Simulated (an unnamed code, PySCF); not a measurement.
# The cost of calculations on C6H7NS

C6H7NS (SMILES Nc1ccc(S)cc1) has 15 atoms, and is taken here as neutral and with spin multiplicity 1. A run at the CCSD(T)/def2-SVP level (151 basis functions) took 40 s in the unnamed code, on 4 threads of an Arm Neoverse V1.

Neighbour distances include: C–S 1.77 Å, C–N 1.38 Å, C–C 1.38 to 1.40 Å, S–H 1.33 Å. NMR calculations, computed with PySCF 2.14.0 (with in-house routines). Settings: density fitting. Hardware for each run: 1 thread of an Arm Neoverse V2.

| Method | Basis | Mean C shielding (ppm) | Mean H shielding (ppm) | HOMO–LUMO gap (eV) | Notes |
| --- | --- | --- | --- | --- | --- |
| LDA | 6-31G (90 functions) | 79.4 | 27.72 | 3.52 |  |
| PBE0 | pcSseg-1 (178 functions) | 57.7 | 26.42 | 5.26 | also field gradients and fields on a grid |
| X3LYP | 6-311G** (194 functions) | 56.8 | 27.06 | 5.05 |  |

No ratio to LDA/6-31G is drawn for PBE0/pcSseg-1 or X3LYP/6-311G**, since the runs differ in settings.

Another geometry was used too. Neighbour distances include: C–S 1.80 Å, C–N 1.38 Å, C–C 1.39 to 1.41 Å, S–H 1.36 Å. Single points, computed with the unnamed code. Each one ran with 4 threads of an Arm Neoverse V1.

| Method | Basis | Energy (hartree) | Correlation energy (hartree) | Wall time | Notes |
| --- | --- | --- | --- | --- | --- |
| MP2 | def2-TZVPP (357 functions) | −684.71240 | −1.33312 | 13 s | 12 frozen orbitals |
| CCSD(T) | def2-SVP (151 functions) | −684.10850 | −1.18169 | 40 s | 12 frozen orbitals |

No ratio is drawn from the two times, since the runs differ in settings.

Neighbour distances include: C–S 1.77 Å, C–N 1.38 Å, C–C 1.38 to 1.40 Å, S–H 1.33 Å. Single point, computed with the unnamed code. Settings: def2-SVP (151 functions); no search from other starts. r²SCAN-D4 took 2.4 s on 4 threads of an Arm Neoverse V1. Result: energy −685.27236 hartree.

The CCSD(T)/def2-SVP run was launched with `dft run input.yaml --threads 4 --pin off --max-ram 7830MiB --events-out events.jsonl --progress --plain --runs-dir runs`.

Each time is the wall time of a single run on a host shared with other jobs, which makes it rough. The times of the unnamed code are those of a development build of December 2026. Unless noted, its times include a search for a lower state from other starts. Results belong to these settings; their convergence is not shown here.
